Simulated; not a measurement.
# The cost of calculations on GaSi20C23H9

The system is a slab of composition GaSi20C23H9. A run at the HSE06-D3(BJ) level (53 atoms, 3×2×1 k mesh) needed 8.1 min, on 8 threads of an AMD EPYC 7R43 (Zen 3).

Cell: 53 atoms, edges of 6.166, 8.720 and 21.666 Å, angles of 90°. Single points, computed with an electronic-structure code. Settings: a 3×2×1 k mesh; no spin polarisation.
- PBE (plane waves to 420 eV with PAW; also forces): 2.2 s on one NVIDIA H100 GPU and 4 threads of an AMD EPYC 7R13 (Zen 3); gap 0.03 eV, largest force 3.347 eV/Å
- revPBE-D3(BJ) (plane waves to 420 eV with PAW; also forces): 2.3 s on one NVIDIA H100 GPU and 4 threads of an AMD EPYC 7R13 (Zen 3); gap 0.03 eV, largest force 3.402 eV/Å
- r²SCAN (plane waves to 500 eV with PAW; also forces): 2.7 s on one NVIDIA H100 GPU and 4 threads of an AMD EPYC 7R13 (Zen 3); gap 0.13 eV, largest force 3.812 eV/Å
- HSE06-D3(BJ) (plane waves to 420 eV with PAW): 8.1 min on 8 threads of an AMD EPYC 7R43 (Zen 3); gap 0.60 eV
- HSE06-D3(BJ) (plane waves to 420 eV with PAW): 14 s on one NVIDIA H100 GPU and 4 threads of an AMD EPYC 7R13 (Zen 3); gap 0.60 eV

No ratio to PBE is drawn for r²SCAN, HSE06-D3(BJ) (CPU) or HSE06-D3(BJ) (GPU), since the runs differ in hardware or settings. From PBE to HSE06-D3(BJ) (CPU) the gap goes from 0.03 to 0.60 eV. The forces show that the atoms are well away from equilibrium.

The HSE06-D3(BJ) (CPU) run was launched with `dft run input.yaml --threads 8 --pin off --max-ram 20480MiB --backend cpu --events-out ev --progress --plain --runs-dir out`.

Times are wall-clock times, each measured once on a host shared with other jobs, which makes it rough. Other jobs may have used the GPU too. The times of the program are those of a development build of December 2026. Gaps lie between the cell's highest filled and lowest empty level on the k mesh. The results hold for the settings shown, and need not be converged.
